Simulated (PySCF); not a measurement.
Timings for C4H5NOS: PBE and PBE0

C4H5NOS (SMILES CSc1ccon1) has 12 atoms, and is taken here as neutral and with spin multiplicity 1. An NMR calculation at the PBE0/pcSseg-1 level (151 basis functions) finished in 20 s in PySCF, on 1 thread of an Arm Neoverse V1.

Neighbour distances include: C–S 1.73 to 1.81 Å, N–O 1.36 Å, C–O 1.34 Å, C–N 1.31 Å. NMR calculations with field gradients, computed with PySCF 2.14.0 (with in-house routines). Settings: pcSseg-1 (151 functions); density fitting. Hardware for each run: 1 thread of an Arm Neoverse V1.

Method  Mean C shielding (ppm)  Mean H shielding (ppm)  HOMO–LUMO gap (eV)  Wall time  Notes
PBE     70.2                    27.15                   4.22                25 s       also a triplet excitation
PBE0    71.6                    27.17                   6.30                20 s       also fields on a grid

No ratio is drawn from the two times, since the runs differ in settings.

Each time is the wall time of a single run on a host shared with other jobs, which makes it rough. Results belong to these settings; their convergence is not shown here.
